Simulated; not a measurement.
# What r²SCAN and PBE0 cost for C4H8Si

C4H8Si (SMILES [SiH3]C1C=CC1) has 13 atoms, and is taken here as neutral and with spin multiplicity 1. A run at the PBE0/def2-QZVPD level (591 basis functions) needed 25 s, on 4 threads of an Arm Neoverse V1. Every run below took under a minute.

Neighbour distances: Si–C 1.90 Å, C–C 1.33 to 1.56 Å, Si–H 1.46 Å, C–H 1.08 to 1.09 Å. Single points with forces, run with an electronic-structure code. Settings: def2-QZVPD (591 functions).

| Method | Energy (hartree) | HOMO–LUMO gap (eV) | Dipole (D) | Wall time | Hardware |
| --- | --- | --- | --- | --- | --- |
| r²SCAN | −446.62037 | 5.65 | 0.61 | 14 s | 4 threads, Arm Neoverse V2 |
| PBE0 | −446.43037 | 7.20 | 0.60 | 25 s | 4 threads, Arm Neoverse V1 |

No cost ratio is given, since the runs differ in hardware.

The PBE0 run was launched with `dft run input.yaml --threads 4 --pin off --max-ram 10800MiB --backend cpu --events-out ev --progress --plain --runs-dir out`.

Times are wall-clock times, each measured once on a shared host, where other jobs can slow it. The times of the program are those of a development build of December 2026. Unless noted, its times include a search for a lower state from other starts. Results belong to these settings; their convergence is not shown here.
